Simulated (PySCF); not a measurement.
# Timings for C5H5FO: LDA and PBE0

C5H5FO (SMILES C=CCC(F)=C=O) has 12 atoms, and is taken here as neutral and with spin multiplicity 1. A TDDFT calculation at the PBE0/def2-SVPD level (186 basis functions) finished in 22 s in PySCF, on 1 thread of an Intel Xeon Platinum 8259CL (Cascade Lake). Every run below took under a minute.

Neighbour distances: C–F 1.36 Å, C–O 1.17 Å, C–C 1.30 to 1.51 Å, C–H 1.08 to 1.09 Å. TDDFT calculations with polarisability, run with PySCF 2.14.0 (with in-house routines). Settings: density fitting. Hardware for each run: 1 thread of an Intel Xeon Platinum 8259CL (Cascade Lake).

| Method | Basis | Lowest singlet excitation (eV) | HOMO–LUMO gap (eV) | Wall time | Notes |
| --- | --- | --- | --- | --- | --- |
| LDA | MINI (40 functions) | 1.95 | 1.72 | 3.0 s | 3 singlets; continuum solvent, cyclohexane |
| PBE0 | def2-SVPD (186 functions) | 2.56 | 4.66 | 22 s | 6 singlets and 2 triplets |

No cost ratio is given, since the runs differ in settings.

Times are wall-clock times, each measured once on a host shared with other jobs, which makes it rough. The results hold for the settings shown, and need not be converged.
